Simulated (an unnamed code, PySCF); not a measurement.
# How long does CCSD(T) take for C3H9FSi2?

C3H9FSi2 (SMILES F[SiH]1CCC[SiH2]1) has 15 atoms, and is taken here as neutral and with spin multiplicity 1. A run at the CCSD(T)/def2-SVP level (137 basis functions) took 19 s in the unnamed code, on 4 threads of an Arm Neoverse V1.

Neighbour distances include: Si–Si 2.35 Å, Si–F 1.64 Å, Si–C 1.90 to 1.91 Å, C–C 1.55 Å. Single points, computed with the unnamed code. Each run used 4 threads of an Arm Neoverse V1.
- MP2 (def2-TZVPP, 334 functions; 14 frozen orbitals): 8.1 s; energy −797.33345 hartree, correlation energy −1.00899 hartree
- CCSD(T) (def2-SVP, 137 functions; 14 frozen orbitals): 19 s; energy −796.75539 hartree, correlation energy −0.89602 hartree

No cost ratio is given, since the runs differ in settings.

Another geometry was used too. Neighbour distances include: Si–Si 2.30 Å, Si–F 1.62 Å, Si–C 1.91 to 1.92 Å, C–C 1.53 Å. TDDFT calculation with polarisability and fields on a grid, run with PySCF 2.14.0 (with in-house routines). Settings: def2-SVPD (203 functions); density fitting; PBE0 (6 singlets and 2 triplets). Result: lowest singlet excitation 5.63 eV, HOMO–LUMO gap 6.98 eV.

Another geometry was used too. Neighbour distances include: Si–Si 2.31 Å, Si–F 1.62 Å, Si–C 1.91 to 1.92 Å, C–C 1.53 Å. Single point, run with the unnamed code. Settings: def2-SVP (137 functions); no search from other starts. r²SCAN-D4 took 2.0 s on 4 threads of an Arm Neoverse V1. Result: energy −798.10620 hartree.

The CCSD(T)/def2-SVP run was launched with `dft run input.yaml --threads 4 --pin off --max-ram 7830MiB --events-out events.jsonl --progress --plain --runs-dir runs`.

Each time is the wall time of a single run on a host shared with other jobs, which makes it rough. The times of the unnamed code are those of a development build of December 2026. Unless noted, its times include a search for a lower state from other starts. The results hold for the settings shown, and need not be converged.
